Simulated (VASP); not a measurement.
# How long does r²SCAN take for BaO?

The system is a periodic cell of composition BaO. A run at the r²SCAN level (2 atoms, 3×3×3 k mesh) needed 79 s in VASP, with 1 MPI rank on an Intel Xeon Platinum 8259CL (Cascade Lake). Every run below took under five minutes.

Cell: 2 atoms, edges of 3.917 Å, angles of 60°, 21.25 Å³ per atom. Single points with forces and stress, run with VASP 6.6.1. Settings: a 3×3×3 k mesh; no spin polarisation.

| Method | Basis | Gap (eV) | Pressure (GPa) | Largest force (eV/Å) | Wall time | Hardware | Notes |
| --- | --- | --- | --- | --- | --- | --- | --- |
| PBE | PAW (Ba_sv, O), 600 eV | 2.64 | 3.0 | 0.003 | 8.1 s | 1 MPI rank, Intel Xeon 6975P-C (Granite Rapids) |  |
| r²SCAN | PAW (Ba_sv, O), 660 eV | 3.00 | 1.8 | 0.009 | 79 s | 1 MPI rank, Intel Xeon Platinum 8259CL (Cascade Lake) | also fields on a grid |

No ratio is drawn from the two times, since the runs differ in hardware and settings. The time of r²SCAN includes a first step with PBE, which took 18 s.

Each step of the r²SCAN run was launched with `mpirun -np 1 vasp_std > vasp.out`.

Times are wall-clock times, each measured once on a shared host, where other jobs can slow it. Gaps are read on the k mesh, which can miss the band edges. The results hold for the settings shown, and need not be converged.
